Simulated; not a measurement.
Be7: results and run times by method

Be7 has 7 atoms, and is taken here with a charge of −1 and with spin multiplicity 2. A run at the RPA@PBE/def2-TZVPD level (154 basis functions) finished in 10 s, on 4 threads of an Arm Neoverse V1, building on an earlier run. Every run below took under a minute.

Neighbour distances: Be–Be 2.06 to 2.11 Å. Single points, run with an electronic-structure code. Settings: unrestricted; no search from other starts. Hardware for each run: 4 threads of an Arm Neoverse V1.

Method     Basis                       Energy (hartree)  Correlation energy (hartree)  Wall time  Notes
LDA        def2-TZVPD (154 functions)  −101.65083        –                             2.3 s      started from an earlier run
revPBE     def2-TZVPD (154 functions)  −103.07363        –                             9.0 s      started from an earlier run
r²SCAN     def2-TZVPD (154 functions)  −103.00914        –                             17 s       started from an earlier run
HF         6-31G (63 functions)        −102.18563        –                             0.81 s
BHLYP      def2-TZVPD (154 functions)  −102.98380        –                             24 s       started from an earlier run
CAM-B3LYP  def2-TZVPD (154 functions)  −102.90052        –                             29 s       started from an earlier run
PBE0       def2-TZVPD (154 functions)  −102.88733        –                             8.0 s      started from an earlier run
B2PLYP     def2-TZVPD (154 functions)  −102.96084        –                             30 s       no frozen orbitals; started from an earlier run
MP2        def2-TZVPD (154 functions)  −102.71515        −0.47942                      3.5 s      no frozen orbitals; started from an earlier run
RPA@PBE    def2-TZVPD (154 functions)  −103.22035        −1.07198                      10 s       no frozen orbitals; started from an earlier run

No ratio to LDA/def2-TZVPD is drawn for the higher levels, because of a start from an earlier run. ⟨S²⟩ of the unrestricted determinant reaches 3.34, against 0.75 for a pure spin state.

The RPA@PBE/def2-TZVPD run was launched with:
    dft run in.yaml --threads 4 --pin off --events-out ev --progress --plain --max-ram 3916MiB

Each time is the wall time of a single run on a host shared with other jobs, which makes it rough. The program was a development build of December 2026, and later builds may differ in speed. The results hold for the settings shown, and need not be converged.
